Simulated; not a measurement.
# What PBE and PBE0 cost for Cu2F

Cu2F has 3 atoms, and is taken here with a charge of +1 and with spin multiplicity 3, which need not be its ground state. A run at the PBE0-D4/def2-TZVP level (121 basis functions) took 5.5 s, on 4 threads of an Arm Neoverse V1. Every run below took under ten seconds.

Neighbour distances: Cu–Cu 2.33 Å, Cu–F 1.93 Å. Single points, run with an electronic-structure code. Settings: def2-TZVP (121 functions); unrestricted; no search from other starts. Each one ran with 4 threads of an Arm Neoverse V1.
- PBE-D4 (started from an earlier run): 2.3 s; energy −3380.03346 hartree
- r²SCAN-D4 (started from an earlier run): 5.5 s; energy −3380.54471 hartree
- PBE0-D4: 5.5 s; energy −3380.01626 hartree

No ratio to PBE-D4 is drawn for r²SCAN-D4 or PBE0-D4, because of different settings or a start from an earlier run.

The PBE0-D4 run was launched with `dft run in.yaml --threads 4 --pin off --events-out ev --progress --plain --max-ram 3916MiB`.

Times are wall-clock times, each measured once on a shared host, where other jobs can slow it. The program was a development build of December 2026, and later builds may differ in speed. Results belong to these settings; their convergence is not shown here.
